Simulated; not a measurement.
C3H6N2O at 11 levels of theory: results, times and hardware

C3H6N2O (SMILES NC1(CO)C=N1) has 12 atoms, and is taken here as neutral and with spin multiplicity 1. A run at the CCSD(T)/def2-TZVPP level (270 basis functions) finished in 5.0 min, on 4 threads of an Arm Neoverse V1. Every run below took under ten minutes.

Neighbour distances include: C–O 1.41 Å, C–N 1.25 to 1.54 Å, C–C 1.43 to 1.50 Å, O–H 0.96 Å. Single points, run with an electronic-structure code. Each run used 4 threads of an Arm Neoverse V1.

Method     Basis                       Energy (hartree)  Correlation energy (hartree)  HOMO–LUMO gap (eV)  Dipole (D)  Wall time  Notes
BLYP-D4    def2-TZVPP (270 functions)  −302.62203        –                             3.49                –           2.5 s
revPBE-D4  def2-TZVPP (270 functions)  −302.64255        –                             3.52                –           2.3 s
B97M-V     def2-TZVPP (270 functions)  −302.66020        –                             4.14                –           11 s
r²SCAN-D4  def2-TZVPP (270 functions)  −302.53319        –                             3.92                1.33        6.0 s      also forces
BHLYP-D4   def2-TZVPP (270 functions)  −302.52584        –                             8.36                –           3.4 s
HSE06-D4   def2-TZVPP (270 functions)  −302.34438        –                             5.13                –           3.3 s
PBE0-D4    def2-TZVPP (270 functions)  −302.36051        –                             5.93                –           3.2 s
B2PLYP     def2-TZVPP (270 functions)  −302.46003        –                             –                   –           7.0 s      6 frozen orbitals
MP2        def2-QZVPP (522 functions)  −302.12321        −1.21810                      –                   –           32 s       6 frozen orbitals
RPA@PBE    def2-TZVPP (270 functions)  −302.61030        −1.77976                      –                   –           7.0 s      6 frozen orbitals
CCSD(T)    def2-TZVPP (270 functions)  −302.10526        −1.21402                      –                   –           5.0 min    6 frozen orbitals

With matching settings and hardware, B2PLYP/def2-TZVPP took about 2.8 times as long as BLYP-D4/def2-TZVPP, RPA@PBE/def2-TZVPP about 2.8 times and CCSD(T)/def2-TZVPP about 120 times. No ratio to BLYP-D4/def2-TZVPP is drawn for r²SCAN-D4/def2-TZVPP or MP2/def2-QZVPP, since the runs differ in settings.

The CCSD(T)/def2-TZVPP run was launched with:
    dft run in.yaml --threads 4 --pin off --events-out ev --progress --plain --max-ram 10444MiB

Times are wall-clock times, each measured once on a shared host, where other jobs can slow it. The times of the program are those of a development build of December 2026. Unless noted, its times include a search for a lower state from other starts. Results belong to these settings; their convergence is not shown here.
